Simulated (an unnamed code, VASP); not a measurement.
# What r²SCAN cost for TlInAs2

The system is a crystal of composition TlInAs2. A relaxation of cell and atoms at the r²SCAN level (4 atoms, 6×6×6 k mesh) finished in 24 s in the unnamed code, on 2 threads of an AMD EPYC 9R45 (Zen 5).

Starting cell: 4 atoms, space group R3m, edges of 7.458 Å, angles of 33.4°, 28.03 Å³ per atom. Relaxation of cell and atoms, computed with the unnamed code. Settings: plane waves to 500 eV with PAW; a 6×6×6 k mesh; no spin polarisation. r²SCAN took 24 s on 2 threads of an AMD EPYC 9R45 (Zen 5). Result: relaxed volume 29.59 Å³/atom, no gap.

Another cell: 16 atoms, space group Cm, edges of 15.097, 7.502 and 15.096 Å, angles of 33.6°, 33.9° and 33.6°, 29.24 Å³ per atom. Single point with forces and stress, computed with VASP 6.6.1. Settings: plane waves to 500 eV with PAW (As, In_d, Tl_d); a 2×6×2 k mesh; no spin polarisation; PBEsol. Result: gap 0.07 eV, pressure 0.1 GPa.

The r²SCAN run was launched with `dft run input.yaml --threads 2 --pin off --max-ram 5120MiB --backend cpu --events-out ev --progress --plain --runs-dir out`.

Times are wall-clock times, each measured once on a host shared with other jobs, which makes it rough. The times of the unnamed code are those of a development build of December 2026. Gaps are read on the k mesh, which can miss the band edges. The results hold for the settings shown, and need not be converged.
